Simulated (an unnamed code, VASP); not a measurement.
# How long does r²SCAN take for KCdF3?

The system is a crystal of composition KCdF3. A relaxation of cell and atoms at the r²SCAN+rVV10 level (5 atoms, 8×8×8 k mesh) finished in 1.8 min in the unnamed code, on 2 threads of an Intel Xeon Platinum 8488C (Sapphire Rapids).

Starting cell: 5 atoms, space group R3m, edges of 6.720 Å, angles of 31.9°, 15.06 Å³ per atom. Relaxation of cell and atoms, run with the unnamed code. Further output: fields on a grid. Settings: plane waves to 500 eV with PAW; an 8×8×8 k mesh; no spin polarisation. r²SCAN+rVV10 took 1.8 min on 2 threads of an Intel Xeon Platinum 8488C (Sapphire Rapids). Result: relaxed volume 14.79 Å³/atom, gap 4.41 eV.

The cell is the same as at the start above. Single point with forces and stress, run with VASP 6.6.1. Settings: plane waves to 600 eV with PAW (Cd, F, K_sv); an 8×8×8 k mesh; no spin polarisation; PBEsol. Result: gap 3.53 eV, pressure 0.4 GPa, largest force 0.018 eV/Å.

The r²SCAN+rVV10 run was launched with `dft run input.yaml --threads 2 --pin off --max-ram 2211MiB --backend cpu --events-out ev --progress --plain --runs-dir out`.

Each time is the wall time of a single run on a host shared with other jobs, which makes it rough. The times of the unnamed code are those of a development build of December 2026. Gaps are read on the k mesh, which can miss the band edges. The results hold for the settings shown, and need not be converged.
